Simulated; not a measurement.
# What PBE0 and RPA@PBE0 cost for Li2H2

Li2H2 has 4 atoms, and is taken here with a charge of +1 and with spin multiplicity 4, which need not be its ground state. A run at the RPA@PBE0/def2-SVPD level (40 basis functions) took 0.45 s, on 4 threads of an Arm Neoverse V1. Every run below took under ten seconds.

Neighbour distances: Li–H 1.75 Å. Single points, computed with an electronic-structure code. Settings: unrestricted; no search from other starts. Each run used 4 threads of an Arm Neoverse V1.

| Method | Basis | Energy (hartree) | Correlation energy (hartree) | Wall time | Notes |
| --- | --- | --- | --- | --- | --- |
| PBE0-D4 | cc-pVDZ (38 functions) | −15.61734 | – | 0.45 s | also forces |
| RPA@PBE0 | def2-SVPD (40 functions) | −15.59116 | −0.05839 | 0.45 s | no frozen orbitals |

No cost ratio is given, since the runs differ in settings.

The RPA@PBE0/def2-SVPD run was launched with `dft run in.yaml --threads 4 --pin off --events-out ev --progress --plain --max-ram 3916MiB`.

Times are wall-clock times, each measured once on a host shared with other jobs, which makes it rough. The program was a development build of December 2026, and later builds may differ in speed. The results hold for the settings shown, and need not be converged.
